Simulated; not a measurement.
# How long does CCSD(T) take for CH7GaSiZn?

CH7GaSiZn (SMILES [SiH3][CH2][Zn][GaH2]) has 11 atoms, and is taken here as neutral and with spin multiplicity 1. A run at the CCSD(T)/def2-TZVPP level (283 basis functions) took 5.5 s, on one NVIDIA H100 GPU and 2 threads of an AMD EPYC 7R13 (Zen 3). Every run below took under ten seconds.

Neighbour distances include: Zn–Ga 2.45 Å, Zn–C 1.97 Å, Si–C 1.86 Å, Ga–H 1.58 Å. Single points, run with an electronic-structure code. Hardware for each run: one NVIDIA H100 GPU and 2 threads of an AMD EPYC 7R13 (Zen 3).

| Method | Basis | Energy (hartree) | Correlation energy (hartree) | HOMO–LUMO gap (eV) | Dipole (D) | Wall time | Notes |
| --- | --- | --- | --- | --- | --- | --- | --- |
| BLYP-D4 | def2-TZVPP (283 functions) | −4036.19959 | – | 2.49 | – | 3.2 s |  |
| revPBE-D4 | def2-TZVPP (283 functions) | −4035.75263 | – | 2.62 | – | 2.8 s |  |
| B97M-V | def2-TZVPP (283 functions) | −4035.26872 | – | 2.83 | – | 3.6 s |  |
| r²SCAN-D4 | def2-TZVPP (283 functions) | −4035.98550 | – | 2.98 | 1.21 | 4.3 s | also forces |
| HSE06-D4 | def2-TZVPP (283 functions) | −4035.37826 | – | 3.54 | – | 2.1 s |  |
| PBE0-D4 | def2-TZVPP (283 functions) | −4035.39081 | – | 4.29 | – | 3.0 s |  |
| ωB97X-V | def2-TZVPP (283 functions) | −4035.66056 | – | 8.30 | – | 6.0 s |  |
| B2PLYP | def2-TZVPP (283 functions) | −4035.25145 | – | – | – | 3.3 s | 24 frozen orbitals |
| MP2 | def2-QZVPP (526 functions) | −4033.37654 | −1.35211 | – | – | 9.0 s | 24 frozen orbitals |
| RPA@PBE | def2-TZVPP (283 functions) | −4033.42191 | −1.58376 | – | – | 3.5 s | 24 frozen orbitals |
| CCSD(T) | def2-TZVPP (283 functions) | −4033.00948 | −1.07763 | – | – | 5.5 s | 24 frozen orbitals |

No ratio to BLYP-D4/def2-TZVPP is drawn for the higher levels, because of different settings or a GPU on a shared host.

The CCSD(T)/def2-TZVPP run was launched with `dft run in.yaml --threads 2 --pin off --events-out ev --progress --plain --max-ram 22528MiB --backend cuda --devices 0, --max-vram 18GiB`.

Each time is the wall time of a single run on a shared host, where other jobs can slow it. Other jobs may have used the GPU too. The times of the program are those of a development build of December 2026. Unless noted, its times include a search for a lower state from other starts. The results hold for the settings shown, and need not be converged.
